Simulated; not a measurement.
# What r²SCAN and PBE0 cost for CH4FNSi

CH4FNSi (SMILES C=N[SiH2]F) has 8 atoms, and is taken here as neutral and with spin multiplicity 3, which need not be its ground state. A run at the PBE0/def2-TZVPD level (193 basis functions) needed 17 s, on 2 threads of an Intel Xeon at 2.5 GHz (Skylake/Cascade Lake).

Neighbour distances include: Si–F 1.64 Å, Si–N 1.73 Å, C–N 1.26 Å, Si–H 1.48 Å. Single point, run with an electronic-structure code. Settings: def2-TZVPD (193 functions); unrestricted. PBE0 took 17 s on 2 threads of an Intel Xeon at 2.5 GHz (Skylake/Cascade Lake). Result: energy −484.28597 hartree.

Another geometry was used too. Neighbour distances include: Si–F 1.62 Å, Si–N 1.71 Å, C–N 1.25 Å, Si–H 1.45 Å. Single point, run with an electronic-structure code. Settings: def2-SVP (80 functions); unrestricted; no search from other starts. r²SCAN-D4 took 2.8 s on 2 threads of an Intel Xeon at 2.5 GHz (Skylake/Cascade Lake). Result: energy −484.14864 hartree.

The PBE0/def2-TZVPD run was launched with `dft run input.yaml --threads 2 --pin off --max-ram 4350MiB --events-out events.jsonl --progress --plain --runs-dir runs`.

Times are wall-clock times, each measured once on a shared host, where other jobs can slow it. The times of the program are those of a development build of December 2026. Unless noted, its times include a search for a lower state from other starts. The results hold for the settings shown, and need not be converged.
